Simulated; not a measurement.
# How long does CAM-B3LYP take for CH4BClFN?

CH4BClFN (SMILES NB(Cl)CF) has 9 atoms, and is taken here as neutral and with spin multiplicity 3, which need not be its ground state. A run at the CAM-B3LYP/aug-cc-pVDZ level (155 basis functions) finished in 30 s, on 2 threads of an Arm Neoverse V1. Every run below took under a minute.

Neighbour distances include: B–Cl 1.77 Å, C–F 1.38 Å, B–N 1.39 Å, B–C 1.58 Å. Single point, computed with an electronic-structure code. Settings: aug-cc-pVDZ (155 functions); unrestricted. CAM-B3LYP took 30 s on 2 threads of an Arm Neoverse V1. Result: energy −679.96932 hartree.

Another geometry was used too. Neighbour distances include: B–Cl 1.73 Å, C–F 1.42 Å, B–N 1.36 Å, B–C 1.54 Å. The geometry need not be a minimum. Single point with forces, run with an electronic-structure code. Settings: 6-31G* (82 functions); unrestricted; density fitting. revPBE-D4 took 8.5 s on 2 threads of an Arm Neoverse V1. Result: energy −679.73101 hartree, dipole 2.97 D.

The CAM-B3LYP/aug-cc-pVDZ run was launched with `dft run in.yaml --threads 2 --pin off --events-out ev --progress --plain --max-ram 4352MiB`.

Each time is the wall time of a single run on a host shared with other jobs, which makes it rough. The times of the program are those of a development build of December 2026. Unless noted, its times include a search for a lower state from other starts. The results hold for the settings shown, and need not be converged.
